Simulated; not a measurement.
# What PBE and HSE06 cost for CuGaTe2

The system is a crystal of composition CuGaTe2. A run at the HSE06 level (4 atoms, 4×4×4 k mesh) needed 95 s, on 4 threads of an Arm Neoverse N1. Every run below took under five minutes.

Cell: 4 atoms, space group R3m, edges of 7.360 Å, angles of 33.8°, 27.53 Å³ per atom. Single points with forces and stress, computed with an electronic-structure code. Settings: plane waves to 420 eV with PAW; no spin polarisation. Each one ran with 4 threads of an Arm Neoverse N1.

| Method | k mesh | Gap (eV) | Pressure (GPa) | Largest force (eV/Å) | Wall time |
| --- | --- | --- | --- | --- | --- |
| PBE | 6×6×6 | none | 1.7 | 0.221 | 6.5 s |
| HSE06 | 4×4×4 | none | 0.7 | 0.239 | 95 s |

No cost ratio is given, since the runs differ in settings.

The HSE06 run was launched with `dft run input.yaml --threads 4 --pin off --max-ram 3686MiB --backend cpu --events-out ev --progress --plain --runs-dir out`.

Each time is the wall time of a single run on a host shared with other jobs, which makes it rough. The times of the program are those of a development build of December 2026. Results belong to these settings; their convergence is not shown here.
